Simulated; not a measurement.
How long does r²SCANh take for CH8GeN2?

CH8GeN2 has 12 atoms, and is taken here with a charge of +1 and with spin multiplicity 2. A run at the r²SCANh-D4/x2c-TZVPPall level (253 basis functions) took 8.5 s, on 4 threads of an Intel Xeon 6975P-C (Granite Rapids).

Neighbour distances include: Ge–N 1.83 Å, C–N 1.45 Å, Ge–H 1.55 Å, N–H 1.01 Å. Single points, computed with an electronic-structure code. Settings: unrestricted. Hardware for each run: 4 threads of an Intel Xeon 6975P-C (Granite Rapids).

Method      Basis                         Energy (hartree)  Wall time  Notes
B97         6-31G* (90 functions)         −2228.68102       12 s       also forces
r²SCANh-D4  x2c-TZVPPall (253 functions)  −2250.93819       8.5 s

No ratio is drawn from the two times, since the runs differ in settings.

The r²SCANh-D4/x2c-TZVPPall run was launched with:
    dft run in.yaml --threads 4 --pin off --events-out ev --progress --plain --max-ram 10444MiB

Each time is the wall time of a single run on a shared host, where other jobs can slow it. The times of the program are those of a development build of December 2026. Unless noted, its times include a search for a lower state from other starts. The results hold for the settings shown, and need not be converged.
